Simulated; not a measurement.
AlBGeH4Cl2: results and run times by method

AlBGeH4Cl2 has 9 atoms, and is taken here as neutral and with spin multiplicity 1. A run at the CCSD(T)/def2-SVP level (120 basis functions) finished in 9.9 s, on 2 threads of an Intel Xeon 6975P-C (Granite Rapids). Every run below took under a minute.

Neighbour distances include: Al–Ge 2.82 Å, B–Ge 1.92 Å, Al–Cl 2.10 Å, Al–B 2.14 Å. Single points, computed with an electronic-structure code. Each one ran with 2 threads of an Intel Xeon 6975P-C (Granite Rapids).

Method   Basis                       Energy (hartree)  Correlation energy (hartree)  HOMO–LUMO gap (eV)  Dipole (D)  Wall time  Notes
PBE0     def2-SVPD (168 functions)   −3265.86382       –                             4.90                2.96        5.1 s      also forces
MP2      def2-TZVPP (261 functions)  −3264.27886       −0.82850                      –                   –           7.8 s      25 frozen orbitals
CCSD(T)  def2-SVP (120 functions)    −3263.48304       −0.72346                      –                   –           9.9 s      25 frozen orbitals

No ratio to PBE0/def2-SVPD is drawn for MP2/def2-TZVPP or CCSD(T)/def2-SVP, since the runs differ in settings.

Another geometry was used too. Neighbour distances include: Al–Ge 2.65 Å, B–Ge 1.96 Å, Al–Cl 2.04 Å, Al–B 2.16 Å. Single point, computed with an electronic-structure code. Settings: def2-SVP (120 functions); no search from other starts. r²SCAN-D4 took 1.9 s on 2 threads of an Intel Xeon 6975P-C (Granite Rapids). Result: energy −3266.44818 hartree, HOMO–LUMO gap 2.96 eV.

The CCSD(T)/def2-SVP run was launched with:
    dft run input.yaml --threads 2 --pin off --max-ram 4350MiB --events-out events.jsonl --progress --plain --runs-dir runs

Times are wall-clock times, each measured once on a host shared with other jobs, which makes it rough. The program was a development build of December 2026, and later builds may differ in speed. Unless noted, its times include a search for a lower state from other starts. The results hold for the settings shown, and need not be converged.
